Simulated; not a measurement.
C2H4AlSi at 6 levels of theory: results, times and hardware

C2H4AlSi has 8 atoms, and is taken here with a charge of −1 and with spin multiplicity 1. A run at the CCSD(T)/def2-TZVPPD level (238 basis functions) took 9.5 min, on 2 threads of an Arm Neoverse V1. Every run below took under ten minutes.

Neighbour distances include: Al–Si 2.36 Å, Al–C 1.97 Å, C–C 1.22 Å, Si–H 1.52 Å. Single points, computed with an electronic-structure code. Settings: def2-TZVPPD (238 functions). Each run used 2 threads of an Arm Neoverse V1.

Method     Energy (hartree)  Correlation energy (hartree)  HOMO–LUMO gap (eV)  Wall time  Notes
PBE-D4     −610.15630        –                             –                   3.9 s
r²SCAN-D4  −610.43906        –                             –                   7.0 s
B3LYP-D4   −610.60438        –                             –                   4.7 s
PBE0-D4    −610.20792        –                             3.26                4.9 s
ωB97M-V    −610.46250        –                             –                   17 s
CCSD(T)    −609.48515        −0.58998                      –                   9.5 min    12 frozen orbitals

At the same numerical settings on the same kind of machine, r²SCAN-D4 took about 1.8 times as long as PBE-D4, ωB97M-V about 4.3 times and CCSD(T) about 150 times.

The CCSD(T) run was launched with:
    dft run in.yaml --threads 2 --pin off --events-out ev --progress --plain --max-ram 4352MiB

Each time is the wall time of a single run on a shared host, where other jobs can slow it. The program was a development build of December 2026, and later builds may differ in speed. Unless noted, its times include a search for a lower state from other starts. The results hold for the settings shown, and need not be converged.
